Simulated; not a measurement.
# Timings for AlB2NH6: PBE, CCSD(T) and more

AlB2NH6 has 10 atoms, and is taken here as neutral and with spin multiplicity 1. A run at the CCSD(T)/def2-TZVPP level (219 basis functions) finished in 70 s, on 2 threads of an Intel Xeon Platinum 8259CL (Cascade Lake).

Neighbour distances include: Al–B 2.00 to 2.18 Å, B–N 1.40 Å, B–B 1.65 Å, Al–H 1.59 to 1.85 Å. Single points, run with an electronic-structure code. Settings: def2-TZVPP (219 functions). Each one ran with 2 threads of an Intel Xeon Platinum 8259CL (Cascade Lake).
- PBE-D4: 3.4 s; energy −350.24602 hartree
- r²SCAN-D4: 6.5 s; energy −350.44118 hartree
- B3LYP-D4: 6.0 s; energy −350.57997 hartree
- PBE0-D4: 6.5 s; energy −350.28485 hartree, HOMO–LUMO gap 4.48 eV
- ωB97M-V: 16 s; energy −350.45169 hartree
- CCSD(T) (8 frozen orbitals): 70 s; energy −349.84060 hartree, correlation energy −0.59280 hartree

With matching settings and hardware, r²SCAN-D4 took about 1.9 times as long as PBE-D4, ωB97M-V about 4.6 times and CCSD(T) about 21 times.

The CCSD(T) run was launched with `dft run in.yaml --threads 2 --pin off --events-out ev --progress --plain --max-ram 4352MiB`.

Times are wall-clock times, each measured once on a host shared with other jobs, which makes it rough. The program was a development build of December 2026, and later builds may differ in speed. Unless noted, its times include a search for a lower state from other starts. Results belong to these settings; their convergence is not shown here.
